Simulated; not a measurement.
# How long does r²SCAN take for C3H5AlCl2?

C3H5AlCl2 (SMILES [Cl][AlH-]1[Cl+]C2C[CH]21) has 11 atoms, and is taken here as neutral and with spin multiplicity 1. A run at the r²SCAN-D4/def2-SVP level (121 basis functions) needed 3.0 s, on 2 threads of an Arm Neoverse V1. Every run below took under ten seconds.

Neighbour distances include: Al–Cl 2.03 to 2.35 Å, C–Cl 1.76 Å, Al–C 2.02 Å, C–C 1.48 to 1.51 Å. Single points, run with an electronic-structure code. Each run used 2 threads of an Arm Neoverse V1.

| Method | Basis | Energy (hartree) | HOMO–LUMO gap (eV) | Wall time | Notes |
| --- | --- | --- | --- | --- | --- |
| r²SCAN-D4 | def2-SVP (121 functions) | −1279.58722 | 5.78 | 3.0 s | no search from other starts |
| HF | STO-3G (47 functions) | −1263.37309 | – | 0.26 s |  |

No ratio is drawn from the two times, since the runs differ in settings.

The r²SCAN-D4/def2-SVP run was launched with `dft run input.yaml --threads 2 --pin off --max-ram 5220MiB --events-out events.jsonl --progress --plain --runs-dir runs`.

Each time is the wall time of a single run on a shared host, where other jobs can slow it. The times of the program are those of a development build of December 2026. Unless noted, its times include a search for a lower state from other starts. Results belong to these settings; their convergence is not shown here.
